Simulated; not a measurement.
# Timings for CoGa47N48: PBEsol and r²SCAN

The system is a supercell of composition CoGa47N48 with a charge of −1 per cell. A run at the r²SCAN level (96 atoms, 1×1×1 shifted k mesh) took 7.3 s, on one NVIDIA GB200 GPU and 8 threads of an Arm Neoverse V2. Every run below took under ten seconds.

Cell: 96 atoms, edges of 9.548, 11.025 and 10.371 Å, angles of 90°, 11.37 Å³ per atom. Single point with forces, populations and analysis of states, computed with an electronic-structure code. Settings: plane waves to 500 eV with PAW; a 1×1×1 shifted k mesh; spin-polarised; symmetry off. r²SCAN took 7.3 s on one NVIDIA GB200 GPU and 8 threads of an Arm Neoverse V2. Result: gap 1.85 eV, largest force 0.362 eV/Å, net moment 3.00 μB.

Starting cell: 96 atoms, edges of 9.548, 11.025 and 10.371 Å, angles of 90°, 11.37 Å³ per atom. Its atoms' positions may differ from those above. Relaxation of the atoms, computed with an electronic-structure code. Further output: populations. Settings: plane waves to 420 eV with PAW; a 1×1×1 shifted k mesh; spin-polarised; symmetry off. PBEsol took 7.8 s on one NVIDIA GB200 GPU and 8 threads of an Arm Neoverse V2. Result: gap 1.05 eV, net moment 3.00 μB.

The r²SCAN run was launched with `dft run in.yaml --threads 8 --pin off --max-ram 118750MiB --runs-dir r --events-out ev --progress --plain --backend cuda --devices 0, --max-vram 170GiB`.

Each time is the wall time of a single run on a shared host, where other jobs can slow it. Other jobs may have used the GPU too. The program was a development build of December 2026, and later builds may differ in speed. With spin, its times can include a search for a lower state. Gaps lie between the cell's highest filled and lowest empty level on the k mesh. The results hold for the settings shown, and need not be converged.
